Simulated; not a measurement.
# C3H3FNa at 2 levels of theory: results, times and hardware

C3H3FNa has 8 atoms, and is taken here with a charge of +1 and with spin multiplicity 1. A run at the r²SCAN-D4/def2-SVP level (86 basis functions) needed 2.3 s, on 1 thread of an Arm Neoverse V1.

Neighbour distances: Na–C 2.31 Å, C–C 1.25 to 1.33 Å, F–H 0.94 Å, C–H 1.08 Å. No bond of normal length joins C3H2Na and HF, which come within 2.54 Å. Single points, run with an electronic-structure code. Each one ran with 1 thread of an Arm Neoverse V1.
- r²SCAN-D4 (def2-SVP, 86 functions; no search from other starts): 2.3 s; energy −377.54220 hartree
- HF (STO-3G, 32 functions): 0.16 s; energy −371.56625 hartree

No ratio is drawn from the two times, since the runs differ in settings.

The r²SCAN-D4/def2-SVP run was launched with `dft run input.yaml --threads 1 --pin off --max-ram 2610MiB --events-out events.jsonl --progress --plain --runs-dir runs`.

Each time is the wall time of a single run on a shared host, where other jobs can slow it. The program was a development build of December 2026, and later builds may differ in speed. Unless noted, its times include a search for a lower state from other starts. The results hold for the settings shown, and need not be converged.
